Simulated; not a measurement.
# What r²SCAN and CCSD(T) cost for AlBN2H4

AlBN2H4 (SMILES B=[N][AlH][NH2]) has 8 atoms, and is taken here as neutral and with spin multiplicity 1. A run at the CCSD(T)/def2-TZVP level (154 basis functions) took 54 s, on 1 thread of an Intel Xeon at 2.5 GHz (Skylake/Cascade Lake). Every run below took under a minute.

Neighbour distances include: Al–N 1.78 to 1.79 Å, B–N 1.26 Å, Al–H 1.58 Å, N–H 1.01 Å. Single points, computed with an electronic-structure code. Each run used 1 thread of an Intel Xeon at 2.5 GHz (Skylake/Cascade Lake).
- PBE0 (def2-TZVPD, 190 functions; also forces): 16 s; energy −379.05096 hartree, HOMO–LUMO gap 6.89 eV, dipole 1.02 D
- CCSD(T) (def2-TZVP, 154 functions; 8 frozen orbitals): 54 s; energy −378.60823 hartree, correlation energy −0.62254 hartree

No cost ratio is given, since the runs differ in settings.

Another geometry was used too. Neighbour distances include: Al–N 1.78 to 1.79 Å, B–N 1.26 Å, Al–H 1.53 Å, N–H 1.01 Å. Single point, run with an electronic-structure code. Settings: def2-SVP (80 functions); no search from other starts. r²SCAN-D4 took 4.5 s on 1 thread of an Intel Xeon at 2.5 GHz (Skylake/Cascade Lake). Result: energy −378.98045 hartree.

The CCSD(T)/def2-TZVP run was launched with `dft run input.yaml --threads 1 --pin off --max-ram 2610MiB --events-out events.jsonl --progress --plain --runs-dir runs`.

Each time is the wall time of a single run on a host shared with other jobs, which makes it rough. The program was a development build of December 2026, and later builds may differ in speed. Unless noted, its times include a search for a lower state from other starts. Results belong to these settings; their convergence is not shown here.
